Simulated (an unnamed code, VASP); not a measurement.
# How long does G₀W₀@PBE take for CuI?

The system is a crystal of composition CuI. A run at the G₀W₀@PBE level (4 atoms, 4×4×2 k mesh) finished in 4.1 min in VASP, with 4 MPI ranks on an Intel Xeon 6975P-C (Granite Rapids).

Cell: 4 atoms, space group P-3m1, edges of 4.129, 4.129 and 7.478 Å, angles of 90°, 90° and 120°, 27.60 Å³ per atom. Single points, run with VASP 6.6.1. Settings: no spin polarisation.

| Method | Basis | k mesh | Gap (eV) | Pressure (GPa) | Largest force (eV/Å) | Wall time | Hardware | Notes |
| --- | --- | --- | --- | --- | --- | --- | --- | --- |
| PBEsol | PAW (Cu, I), 600 eV | 3×3×2 | 1.57 | −0.8 | 0.189 | 20 s | 1 MPI rank, Intel Xeon Platinum 8375C (Ice Lake) | also forces and stress |
| r²SCAN-D4 | PAW (Cu, I), 520 eV | 7×7×3 shifted | 2.66 | −0.5 | 0.014 | 28 min | 1 MPI rank, Intel Xeon Platinum 8259CL (Cascade Lake) | symmetry off; also forces, stress and fields on a grid |
| G₀W₀@PBE | PAW (Cu_GW, I_GW), 500 eV | 4×4×2 | 2.81 | – | – | 4.1 min | 4 MPI ranks, Intel Xeon 6975P-C (Granite Rapids) | 384 bands; screening to 150 eV; PRECFOCK = Low |

No ratio to PBEsol is drawn for r²SCAN-D4 or G₀W₀@PBE, since the runs differ in hardware and settings. The 2.81 eV of G₀W₀@PBE is a quasiparticle gap; its starting point has 1.66 eV. The time of r²SCAN-D4 includes a first step with PBE, which took 5.4 min. Of the 4.1 min for G₀W₀@PBE, the GW step itself took 3.0 min.

Another cell: 4 atoms, space group P-3m1, edges of 4.095, 4.095 and 7.210 Å, angles of 90°, 90° and 120°, 26.17 Å³ per atom. Single points with forces, stress and bands on a path, computed with the unnamed code. Settings: no spin polarisation.

| Method | Basis | k mesh | Gap (eV) | Pressure (GPa) | Largest force (eV/Å) | Hardware | Notes |
| --- | --- | --- | --- | --- | --- | --- | --- |
| PBE | PAW, 420 eV | 12×12×4 | 1.66 | 2.2 | 0.144 | 2 threads, AMD EPYC 7R13 (Zen 3) | also fields on a grid |
| r²SCAN | PAW, 500 eV | 12×12×4 | 2.14 | 1.0 | 0.010 | 2 threads, AMD EPYC 7R13 (Zen 3) | also fields on a grid |
| HSE06 | PAW, 420 eV | 6×6×4 | 2.94 | 2.3 | 0.175 | 1 × NVIDIA H100 + 2 threads, AMD EPYC 7R13 (Zen 3) |  |

No ratio to PBE is drawn for r²SCAN or HSE06, since the runs differ in hardware or settings.

Starting cell: 4 atoms, space group P-3m1, edges of 4.129, 4.129 and 7.478 Å, angles of 90°, 90° and 120°, 27.60 Å³ per atom. Relaxations of cell and atoms, run with the unnamed code. Settings: a 12×12×4 k mesh; no spin polarisation. Hardware for each run: 1 thread of an Arm Neoverse V2.

| Method | Basis | Relaxed volume (Å³/atom) | Gap (eV) |
| --- | --- | --- | --- |
| PBE | PAW, 420 eV | 30.21 | 1.68 |
| r²SCAN | PAW, 500 eV | 27.68 | 2.14 |

Each step of the G₀W₀@PBE run was launched with `mpirun -np 4 vasp_std > vasp.out`.

Times are wall-clock times, each measured once on a shared host, where other jobs can slow it. Gaps are read on the k mesh, which can miss the band edges. The results hold for the settings shown, and need not be converged.
